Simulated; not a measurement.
Si18N23: results and run times by method

The system is a supercell of composition Si18N23 with a charge of +1 per cell. A run at the HSE06 level (41 atoms, 1×1×1 shifted k mesh) needed 17 s, on one NVIDIA H100 GPU and 4 threads of an AMD EPYC 7R13 (Zen 3), building on an earlier run. Every run below took under a minute.

Cell: 41 atoms, edges of 7.663, 7.663 and 8.778 Å, angles of 90°, 90° and 120°, 10.89 Å³ per atom. Single points with forces, run with an electronic-structure code. Settings: a 1×1×1 shifted k mesh; no spin polarisation. Each one ran with one NVIDIA H100 GPU and 4 threads of an AMD EPYC 7R13 (Zen 3).

Method  Basis                         Gap (eV)  Largest force (eV/Å)  Wall time  Notes
PBE     PAW (an earlier set), 420 eV  2.81      0.013                 2.0 s      started from an earlier run
r²SCAN  PAW (an earlier set), 500 eV  3.20      0.333                 2.2 s
HSE06   PAW (an earlier set), 420 eV  4.03      0.405                 17 s       started from an earlier run; also populations and analysis of states

No ratio to PBE is drawn for r²SCAN or HSE06, since the runs differ in settings. The gap is 1.22 eV wider with HSE06 than with PBE.

Another structure of this composition, at the start: 41 atoms, edges of 7.625, 7.625 and 8.731 Å, angles of 90°, 90° and 120°, 10.72 Å³ per atom. Relaxation of the atoms, computed with an electronic-structure code. Further output: populations, fields on a grid and analysis of states. Settings: plane waves to 420 eV with PAW; a 1×1×1 shifted k mesh; no spin polarisation; symmetry off. HSE06 took 22 s on one NVIDIA H100 GPU and 2 threads of an AMD EPYC 7R13 (Zen 3). Result: gap 4.33 eV.

The HSE06 (relaxation) run was launched with:
    dft run in.yaml --threads 2 --pin off --max-ram 30400MiB --runs-dir r --events-out ev --progress --plain --backend cuda --devices 0, --max-vram 18GiB

Each time is the wall time of a single run on a shared host, where other jobs can slow it. Other jobs may have used the GPU too. The program was a development build of December 2026, and later builds may differ in speed. Gaps lie between the cell's highest filled and lowest empty level on the k mesh. The 1×1×1 mesh is coarse, and a denser one would cost more. Results belong to these settings; their convergence is not shown here.
